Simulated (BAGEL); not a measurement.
# GaH2OBr: results and run times by method

GaH2OBr (SMILES [OH][GaH][Br]) has 5 atoms, and is taken here as neutral and with spin multiplicity 1. A run at the B3LYP/6-31G* level (82 basis functions) needed 12 s in BAGEL, on 1 thread of an Arm Neoverse V1.

Neighbour distances: Ga–Br 2.29 Å, Ga–O 1.77 Å, Ga–H 1.54 Å, O–H 0.96 Å. Single points, computed with BAGEL 1.2.2. Settings: density fitting with qzvpp-jkfit. Each one ran with 1 thread of an Arm Neoverse V1.
- HF (6-31G*, 82 functions): 3.3 s; energy −4571.17162 hartree, HOMO–LUMO gap 12.94 eV, dipole 0.42 D
- B3LYP (6-31G*, 82 functions): 12 s; energy −4574.99563 hartree, HOMO–LUMO gap 6.69 eV, dipole 0.33 D
- PBE0 (cc-pVDZ, 78 functions): 9.6 s; energy −4574.82684 hartree, HOMO–LUMO gap 7.23 eV, dipole 0.38 D

With matching settings and hardware, B3LYP/6-31G* took about 3.6 times as long as HF/6-31G*. No ratio to HF/6-31G* is drawn for PBE0/cc-pVDZ, since the runs differ in settings.

The B3LYP/6-31G* run was launched with `BAGEL_NUM_THREADS=1 BAGEL input.json > input.out`.

Times are wall-clock times, each measured once on a host shared with other jobs, which makes it rough. Results belong to these settings; their convergence is not shown here.
